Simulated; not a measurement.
# C6H7Al: results and run times by method

C6H7Al has 14 atoms, and is taken here as neutral and with spin multiplicity 1. A run at the CCSD(T)/def2-SVP level (137 basis functions) needed 10 s, on 4 threads of an Intel Xeon Platinum 8488C (Sapphire Rapids), building on an earlier run.

Neighbour distances: Al–C 2.34 to 2.37 Å, C–C 1.42 to 1.50 Å, C–H 1.09 to 1.10 Å. Single points, run with an electronic-structure code. Hardware for each run: 4 threads of an Intel Xeon Platinum 8488C (Sapphire Rapids).

| Method | Basis | Energy (hartree) | Correlation energy (hartree) | HOMO–LUMO gap (eV) | Dipole (D) | Wall time | Notes |
| --- | --- | --- | --- | --- | --- | --- | --- |
| PBE-D4 | def2-TZVP (265 functions) | −474.93834 | – | 4.26 | 1.30 | 2.6 s | no search from other starts; started from an earlier run; also forces |
| r²SCAN-D4 | def2-TZVP (265 functions) | −475.20469 | – | 4.58 | – | 3.5 s | no search from other starts; started from an earlier run |
| HF | STO-3G (46 functions) | −467.47787 | – | 15.53 | – | 0.20 s | no search from other starts |
| B3LYP-D4 | def2-TZVP (265 functions) | −475.41272 | – | 5.52 | – | 3.0 s | no search from other starts; started from an earlier run |
| LC-ωPBE | def2-TZVP (265 functions) | −475.11313 | – | 10.00 | – | 3.0 s | no search from other starts; started from an earlier run |
| PBE0-D4 | def2-TZVP (265 functions) | −474.98782 | – | 5.82 | – | 3.3 s | no search from other starts; started from an earlier run |
| PBE-QIDH | def2-TZVP (265 functions) | −474.84446 | – | – | – | 6.5 s | 11 frozen orbitals; no search from other starts; started from an earlier run |
| MP2 | def2-TZVP (265 functions) | −474.31008 | −1.03212 | – | – | 3.9 s | 11 frozen orbitals; no search from other starts; started from an earlier run |
| RPA@HF | def2-mTZVPP (171 functions) | −474.28414 | −1.02361 | – | – | 2.4 s | 11 frozen orbitals |
| CCSD(T) | def2-SVP (137 functions) | −473.89938 | −0.95346 | – | – | 10 s | 11 frozen orbitals; no search from other starts; started from an earlier run |

No ratio to PBE-D4/def2-TZVP is drawn for the higher levels, since the runs differ in settings.

The CCSD(T)/def2-SVP run was launched with `dft run in.yaml --threads 4 --pin off --events-out ev --progress --plain --max-ram 4787MiB`.

Times are wall-clock times, each measured once on a shared host, where other jobs can slow it. The program was a development build of December 2026, and later builds may differ in speed. Unless noted, its times include a search for a lower state from other starts. Results belong to these settings; their convergence is not shown here.
